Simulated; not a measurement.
# Timings for C3H4F2OS: HF and r²SCAN

C3H4F2OS (SMILES COC1(F)SC1F) has 11 atoms, and is taken here as neutral and with spin multiplicity 1. A run at the r²SCAN-D4/def2-SVP level (122 basis functions) needed 2.3 s, on 2 threads of an Intel Xeon at 2.7 GHz. Every run below took under ten seconds.

Neighbour distances include: C–S 1.81 to 1.83 Å, C–F 1.34 to 1.36 Å, C–O 1.33 to 1.43 Å, C–C 1.48 Å. Single points, run with an electronic-structure code. Each run used 2 threads of an Intel Xeon at 2.7 GHz.

| Method | Basis | Energy (hartree) | Wall time | Notes |
| --- | --- | --- | --- | --- |
| r²SCAN-D4 | def2-SVP (122 functions) | −789.14284 | 2.3 s | no search from other starts |
| HF | STO-3G (43 functions) | −777.59891 | 0.35 s |  |

No cost ratio is given, since the runs differ in settings.

The r²SCAN-D4/def2-SVP run was launched with `dft run input.yaml --threads 2 --pin off --max-ram 4350MiB --events-out events.jsonl --progress --plain --runs-dir runs`.

Times are wall-clock times, each measured once on a host shared with other jobs, which makes it rough. The times of the program are those of a development build of December 2026. Unless noted, its times include a search for a lower state from other starts. Results belong to these settings; their convergence is not shown here.
